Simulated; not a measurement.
Timings for Mo14S27: LDA and r²SCAN

The system is a supercell of composition Mo14S27 with a charge of −1 per cell. A relaxation of the atoms at the r²SCAN level (41 atoms, 2×2×2 k mesh) took 18 min, on 8 threads of an Intel Xeon Platinum 8259CL (Cascade Lake).

Starting cell: 41 atoms, edges of 8.425, 8.425 and 12.990 Å, angles of 90°, 90° and 120°, 19.48 Å³ per atom. Relaxation of the atoms, computed with an electronic-structure code. Further output: populations and fields on a grid. Settings: plane waves to 500 eV with PAW; a 2×2×2 k mesh; spin-polarised. r²SCAN took 18 min on 8 threads of an Intel Xeon Platinum 8259CL (Cascade Lake). Result: gap 0.31 eV, net moment 1.00 μB.

Another structure of this composition, at the start: 41 atoms, edges of 8.261, 8.261 and 12.079 Å, angles of 90°, 90° and 120°, 17.41 Å³ per atom. Relaxation of the atoms, run with an electronic-structure code. Further output: populations and fields on a grid. Settings: plane waves to 420 eV with PAW; a 2×2×2 k mesh; spin-polarised. LDA took 2.4 min on 4 threads of an Intel Xeon 6975P-C (Granite Rapids). Result: no gap, net moment 0.50 μB.

The r²SCAN run was launched with:
    dft run input.yaml --threads 8 --pin off --max-ram 20480MiB --backend cpu --events-out ev --progress --plain --runs-dir out

Times are wall-clock times, each measured once on a shared host, where other jobs can slow it. The times of the program are those of a development build of December 2026. With spin, its times can include a search for a lower state. Gaps lie between the cell's highest filled and lowest empty level on the k mesh. Some runs may not have reached the lowest state. Results belong to these settings; their convergence is not shown here.
